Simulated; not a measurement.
# Hf30Sn2O64 at 2 levels of theory: results, times and hardware

The system is a supercell of composition Hf30Sn2O64. A run at the HSE06 level (96 atoms, 1×1×1 shifted k mesh) finished in 2.0 min, on one NVIDIA H100 GPU and 4 threads of an AMD EPYC 7R13 (Zen 3).

Cell: 96 atoms, edges of 10.457, 10.035 and 10.083 Å, angles of 90°, 11.02 Å³ per atom. Single point with forces, populations and analysis of states, run with an electronic-structure code. Settings: plane waves to 420 eV with PAW; a 1×1×1 shifted k mesh; no spin polarisation; symmetry off. HSE06 took 2.0 min on one NVIDIA H100 GPU and 4 threads of an AMD EPYC 7R13 (Zen 3). Result: gap 5.63 eV, largest force 0.343 eV/Å.

Starting cell: 96 atoms, edges of 10.457, 10.035 and 10.083 Å, angles of 90°, 11.02 Å³ per atom. Its atoms' positions may differ from those above. Relaxation of the atoms, run with an electronic-structure code. Further output: populations. Settings: plane waves to 420 eV with PAW; a 1×1×1 shifted k mesh; no spin polarisation; symmetry off. PBEsol took 27 s on one NVIDIA H100 GPU and 4 threads of an AMD EPYC 7R13 (Zen 3). Result: gap 3.88 eV.

The HSE06 run was launched with `dft run in.yaml --threads 4 --pin off --max-ram 42750MiB --runs-dir r --events-out ev --progress --plain --backend cuda --devices 0, --max-vram 37GiB`.

Times are wall-clock times, each measured once on a host shared with other jobs, which makes it rough. Other jobs may have used the GPU too. The program was a development build of December 2026, and later builds may differ in speed. Gaps lie between the cell's highest filled and lowest empty level on the k mesh. Results belong to these settings; their convergence is not shown here.
